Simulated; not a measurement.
# How long does CCSD(T) take for C2CuN2S2?

C2CuN2S2 has 7 atoms, and is taken here as neutral and with spin multiplicity 2. A run at the CCSD(T)/def2-SVPD level (168 basis functions) needed 2.0 min, on 4 threads of an Intel Xeon 6975P-C (Granite Rapids), building on an earlier run. Every run below took under five minutes.

Neighbour distances: Cu–N 1.82 Å, C–S 1.63 Å, C–N 1.18 Å. Single points, computed with an electronic-structure code. Settings: unrestricted; no search from other starts. Hardware for each run: 4 threads of an Intel Xeon 6975P-C (Granite Rapids).
- PBE-D4 (def2-TZVPD, 288 functions; started from an earlier run): 16 s; energy −2621.99547 hartree
- PBE0-D4 (def2-TZVPD, 288 functions): 4.4 min; energy −2622.01764 hartree
- CCSD(T) (def2-SVPD, 168 functions; 23 frozen orbitals; started from an earlier run): 2.0 min; energy −2619.24669 hartree, correlation energy −1.21614 hartree

No ratio to PBE-D4/def2-TZVPD is drawn for PBE0-D4/def2-TZVPD or CCSD(T)/def2-SVPD, since the runs differ in settings. ⟨S²⟩ of the unrestricted determinant reaches 0.94, against 0.75 for a pure spin state. The T1 diagnostic reaches 0.051, so coupled cluster is less dependable here than usual.

The CCSD(T)/def2-SVPD run was launched with `dft run in.yaml --threads 4 --pin off --events-out ev --progress --plain --max-ram 4787MiB`.

Times are wall-clock times, each measured once on a host shared with other jobs, which makes it rough. The times of the program are those of a development build of December 2026. Results belong to these settings; their convergence is not shown here.
